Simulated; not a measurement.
# Timings for C6H11Si: HF and r²SCAN

C6H11Si (SMILES C[Si+]1CCC12CC2) has 18 atoms, and is taken here with a charge of +1 and with spin multiplicity 1. A run at the r²SCAN-D4/def2-SVP level (157 basis functions) needed 1.6 s, on 4 threads of an AMD EPYC 7R43 (Zen 3).

Neighbour distances: Si–C 1.88 to 1.91 Å, C–C 1.48 to 1.56 Å, C–H 1.08 to 1.09 Å. Single points, computed with an electronic-structure code. Each one ran with 4 threads of an AMD EPYC 7R43 (Zen 3).
- r²SCAN-D4 (def2-SVP, 157 functions; no search from other starts): 1.6 s; energy −524.00107 hartree
- HF (STO-3G, 50 functions): 0.24 s; energy −516.24513 hartree

No ratio is drawn from the two times, since the runs differ in settings.

The r²SCAN-D4/def2-SVP run was launched with `dft run input.yaml --threads 4 --pin off --max-ram 7830MiB --events-out events.jsonl --progress --plain --runs-dir runs`.

Times are wall-clock times, each measured once on a host shared with other jobs, which makes it rough. The program was a development build of December 2026, and later builds may differ in speed. Unless noted, its times include a search for a lower state from other starts. Results belong to these settings; their convergence is not shown here.
